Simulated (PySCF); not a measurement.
# The cost of calculations on SiNH3BrCl

The system is SiNH3BrCl in a periodic box. A run at the G₀W₀@PBE0 level (7 atoms, 1×1×1 k mesh) needed 3.2 min in PySCF, on 2 threads of an Arm Neoverse N1, building on an earlier run. Every run below took under five minutes.

Cell: 7 atoms, edges of 12.000, 13.000 and 13.000 Å, angles of 90°. Single points, computed with PySCF 2.14.0. Settings: Gaussian basis pob-tzvp-rev2 (all-electron); a 1×1×1 k mesh; no spin polarisation; integrals read from an earlier run. Each run used 2 threads of an Arm Neoverse N1.

| Method | Gap (eV) | Correlation energy (eV/atom) | Wall time | Notes |
| --- | --- | --- | --- | --- |
| RPA@PBE | – | −3.616 | 2.3 min | 20 frozen bands; time includes a second solve with a finite-size correction |
| G₀W₀@PBE0 | 12.70 | – | 3.2 min | 20 frozen bands |

No ratio is drawn from the two times, because of a start from an earlier run. The 12.70 eV of G₀W₀@PBE0 is a quasiparticle gap; its starting point has 8.51 eV.

The G₀W₀@PBE0 run was launched with `OMP_NUM_THREADS=2 python -u run.py > log`.

Times are wall-clock times, each measured once on a host shared with other jobs, which makes it rough. Gaps lie between the cell's highest filled and lowest empty level on the k mesh. The results hold for the settings shown, and need not be converged.
